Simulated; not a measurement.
# The cost of calculations on CH2FNaOSi

CH2FNaOSi has 7 atoms, and is taken here as neutral and with spin multiplicity 1. A run at the r²SCAN-D4/def2-SVP level (85 basis functions) took 1.7 s, on 1 thread of an Intel Xeon Platinum 8488C (Sapphire Rapids).

Neighbour distances include: Na–Si 2.62 Å, Si–F 1.66 Å, Si–O 1.72 Å, Si–C 1.86 Å. Single points, run with an electronic-structure code. Hardware for each run: 1 thread of an Intel Xeon Platinum 8488C (Sapphire Rapids).

| Method | Basis | Energy (hartree) | Wall time | Notes |
| --- | --- | --- | --- | --- |
| r²SCAN-D4 | def2-SVP (85 functions) | −665.73819 | 1.7 s | no search from other starts |
| HF | STO-3G (35 functions) | −655.90132 | 0.20 s |  |

No ratio is drawn from the two times, since the runs differ in settings.

The r²SCAN-D4/def2-SVP run was launched with `dft run input.yaml --threads 1 --pin off --max-ram 2610MiB --events-out events.jsonl --progress --plain --runs-dir runs`.

Each time is the wall time of a single run on a host shared with other jobs, which makes it rough. The program was a development build of December 2026, and later builds may differ in speed. Unless noted, its times include a search for a lower state from other starts. The results hold for the settings shown, and need not be converged.
